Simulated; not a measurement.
# The cost of calculations on Ca4O3

Ca4O3 has 7 atoms, and is taken here as neutral and with spin multiplicity 1. A run at the CCSD(T)/def2-SVP level (138 basis functions) finished in 35 s, on 4 threads of an Arm Neoverse V2, building on an earlier run.

Neighbour distances: Ca–Ca 3.18 to 4.20 Å, Ca–O 2.07 to 2.31 Å, O–O 1.52 Å. Single points, run with an electronic-structure code. Settings: no search from other starts; started from an earlier run. Hardware for each run: 4 threads of an Arm Neoverse V2.

| Method | Basis | Energy (hartree) | Correlation energy (hartree) | HOMO–LUMO gap (eV) | Dipole (D) | Wall time | Notes |
| --- | --- | --- | --- | --- | --- | --- | --- |
| LDA | def2-TZVP (237 functions) | −2927.38084 | – | 0.71 | – | 2.5 s |  |
| PBE-D4 | def2-TZVP (237 functions) | −2935.19039 | – | 0.71 | 1.08 | 4.9 s | also forces |
| B97M-V | def2-TZVP (237 functions) | −2935.54350 | – | 0.65 | – | 21 s |  |
| r²SCAN-D4 | def2-TZVP (237 functions) | −2936.03632 | – | 0.82 | – | 11 s |  |
| CAM-B3LYP-D4 | def2-TZVP (237 functions) | −2936.33274 | – | 2.85 | – | 8.5 s |  |
| PBE0-D4 | def2-TZVP (237 functions) | −2935.33789 | – | 1.57 | – | 8.0 s |  |
| MP2 | def2-TZVP (237 functions) | −2933.41944 | −1.57121 | – | – | 10 s | 23 frozen orbitals |
| CCSD(T) | def2-SVP (138 functions) | −2932.41357 | −1.16539 | – | – | 35 s | 23 frozen orbitals |

No ratio to PBE-D4/def2-TZVP is drawn for the higher levels, since the runs differ in settings.

The CCSD(T)/def2-SVP run was launched with `dft run in.yaml --threads 4 --pin off --events-out ev --progress --plain --max-ram 4787MiB`.

Each time is the wall time of a single run on a shared host, where other jobs can slow it. The program was a development build of December 2026, and later builds may differ in speed. The results hold for the settings shown, and need not be converged.
